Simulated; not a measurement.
# GaH2S2F at 2 levels of theory: results, times and hardware

GaH2S2F has 6 atoms, and is taken here as neutral and with spin multiplicity 1. A run at the r²SCAN-D4/def2-SVP level (92 basis functions) finished in 2.6 s, on 2 threads of an Arm Neoverse V2. Every run below took under ten seconds.

Neighbour distances: Ga–S 2.77 Å, Ga–F 1.80 Å, S–S 1.91 Å. No bond of normal length joins GaS2F, H and H, which come within 0.81 Å. Single points, run with an electronic-structure code. Each run used 2 threads of an Arm Neoverse V2.
- r²SCAN-D4 (def2-SVP, 92 functions; no search from other starts): 2.6 s; energy −2821.57367 hartree
- HF (STO-3G, 43 functions): 0.72 s; energy −2786.25251 hartree

No cost ratio is given, since the runs differ in settings.

The r²SCAN-D4/def2-SVP run was launched with `dft run input.yaml --threads 2 --pin off --max-ram 5220MiB --events-out events.jsonl --progress --plain --runs-dir runs`.

Times are wall-clock times, each measured once on a host shared with other jobs, which makes it rough. The times of the program are those of a development build of December 2026. Unless noted, its times include a search for a lower state from other starts. The results hold for the settings shown, and need not be converged.
